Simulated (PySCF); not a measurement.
# C7H11BClNSi at 2 levels of theory: results, times and hardware

C7H11BClNSi (SMILES C[Si](C)(C)c1bnccc1Cl) has 22 atoms, and is taken here as neutral and with spin multiplicity 1. An NMR calculation at the B3LYP/6-31G* level (184 basis functions) took 25 s in PySCF, on 1 thread of an Intel Xeon Platinum 8581C (Emerald Rapids). Every run below took under a minute.

Neighbour distances include: C–Cl 1.73 Å, Si–C 1.89 to 1.92 Å, C–N 1.34 Å, C–C 1.39 to 1.41 Å. NMR calculation, run with PySCF 2.14.0 (with in-house routines). Settings: 6-31G* (184 functions); density fitting. B3LYP took 25 s on 1 thread of an Intel Xeon Platinum 8581C (Emerald Rapids). Result: mean C shielding 115.7 ppm, mean H shielding 30.73 ppm, HOMO–LUMO gap 4.91 eV.

The geometry is the same as above. Single point, run with PySCF 2.14.0 (with in-house routines). Settings: 6-31G* (184 functions); density fitting. OPBE took 40 s on 1 thread of an Intel Xeon Platinum 8581C (Emerald Rapids). Result: energy −1102.41251 hartree, HOMO–LUMO gap 3.54 eV, dipole 1.09 D.

Times are wall-clock times, each measured once on a shared host, where other jobs can slow it. The results hold for the settings shown, and need not be converged.
